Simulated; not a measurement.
# The cost of calculations on InGeCl3

The system is a crystal of composition InGeCl3. A relaxation of cell and atoms at the r²SCAN+rVV10 level (5 atoms, 4×4×4 k mesh) needed 57 s, on 2 threads of an Intel Xeon at 2.5 GHz (Skylake/Cascade Lake). Every run below took under a minute.

Starting cell: 5 atoms, space group Pm-3m, edges of 5.147 Å, angles of 90°, 27.27 Å³ per atom. Relaxation of cell and atoms, run with an electronic-structure code. Further output: fields on a grid. Settings: plane waves to 500 eV with PAW; a 4×4×4 k mesh; no spin polarisation. r²SCAN+rVV10 took 57 s on 2 threads of an Intel Xeon at 2.5 GHz (Skylake/Cascade Lake). Result: relaxed volume 27.60 Å³/atom, gap 0.67 eV.

Starting cell: 5 atoms, space group Pm-3m, edges of 5.509 Å, angles of 90°, 33.43 Å³ per atom. Relaxation of cell and atoms, computed with an electronic-structure code. Further output: fields on a grid. Settings: plane waves to 420 eV with PAW; a 6×6×6 k mesh; no spin polarisation. PBE took 46 s on 1 thread of an Arm Neoverse V2. Result: relaxed volume 29.07 Å³/atom, gap 0.88 eV.

The r²SCAN+rVV10 run was launched with `dft run input.yaml --threads 2 --pin off --max-ram 2211MiB --backend cpu --events-out ev --progress --plain --runs-dir out`.

Each time is the wall time of a single run on a host shared with other jobs, which makes it rough. The times of the program are those of a development build of December 2026. Gaps are read on the k mesh, which can miss the band edges. The results hold for the settings shown, and need not be converged.
